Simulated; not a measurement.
Timings for Ta4NiO11: PBE and r²SCAN

The system is a crystal of composition Ta4NiO11. A run at the r²SCAN level (16 atoms, 8×8×8 k mesh) needed 5.8 min, on 3 threads of an Intel Xeon 6975P-C (Granite Rapids).

Cell: 16 atoms, space group Cmmm, edges of 14.958, 14.958 and 3.886 Å, angles of 90°, 90° and 165°, 14.08 Å³ per atom. Single points with forces, stress and populations, run with an electronic-structure code. Settings: spin-polarised.

Method  Basis        k mesh  Gap (eV)  Pressure (GPa)  Largest force (eV/Å)  Net moment (μB)  Wall time  Hardware
PBE     PAW, 420 eV  4×4×4   none      −0.2            0.109                 0.50             20 s       5 threads, Intel Xeon 6975P-C (Granite Rapids)
r²SCAN  PAW, 500 eV  8×8×8   none      −4.9            0.135                 0.75             5.8 min    3 threads, Intel Xeon 6975P-C (Granite Rapids)

No ratio is drawn from the two times, since the runs differ in hardware and settings.

The r²SCAN run was launched with:
    dft run input.yaml --threads 3 --pin off --max-ram 10752MiB --backend cpu --events-out ev --progress --plain --runs-dir out

Each time is the wall time of a single run on a host shared with other jobs, which makes it rough. The times of the program are those of a development build of December 2026. With spin, its times can include a search for a lower state. Some runs may not have reached the lowest state. Results belong to these settings; their convergence is not shown here.
